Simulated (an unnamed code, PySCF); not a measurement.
# The cost of calculations on C5H2ClF3S

C5H2ClF3S (SMILES FC(F)(F)c1csc(Cl)c1) has 12 atoms, and is taken here as neutral and with spin multiplicity 1. A run at the CCSD(T)/def2-SVP level (158 basis functions) took 2.3 min in the unnamed code, on 2 threads of an Arm Neoverse V2.

Neighbour distances include: C–Cl 1.72 Å, C–S 1.73 to 1.74 Å, C–F 1.34 to 1.35 Å, C–C 1.37 to 1.50 Å. Single points, run with the unnamed code. Hardware for each run: 2 threads of an Arm Neoverse V2.
- MP2 (def2-TZVPP, 360 functions; 18 frozen orbitals): 29 s; energy −1347.94826 hartree, correlation energy −1.88399 hartree
- CCSD(T) (def2-SVP, 158 functions; 18 frozen orbitals): 2.3 min; energy −1346.72852 hartree, correlation energy −1.55149 hartree

No cost ratio is given, since the runs differ in settings.

Another geometry was used too. Neighbour distances include: C–Cl 1.70 Å, C–S 1.71 to 1.74 Å, C–F 1.34 Å, C–C 1.36 to 1.49 Å. NMR calculation, computed with PySCF 2.14.0 (with in-house routines). Settings: pcSseg-1 (194 functions); density fitting; continuum solvent, acetonitrile; ωB97X-D. Result: mean C shielding 48.9 ppm, mean H shielding 24.05 ppm, HOMO–LUMO gap 9.61 eV.

Another geometry was used too. Neighbour distances include: C–Cl 1.70 Å, C–S 1.71 to 1.74 Å, C–F 1.34 to 1.35 Å, C–C 1.36 to 1.49 Å. Single point, computed with the unnamed code. Settings: def2-SVP (158 functions); no search from other starts. r²SCAN-D4 took 4.5 s on 2 threads of an Arm Neoverse V2. Result: energy −1348.73149 hartree, HOMO–LUMO gap 4.45 eV.

The CCSD(T)/def2-SVP run was launched with `dft run input.yaml --threads 2 --pin off --max-ram 5220MiB --events-out events.jsonl --progress --plain --runs-dir runs`.

Times are wall-clock times, each measured once on a shared host, where other jobs can slow it. The times of the unnamed code are those of a development build of December 2026. Unless noted, its times include a search for a lower state from other starts. The results hold for the settings shown, and need not be converged.
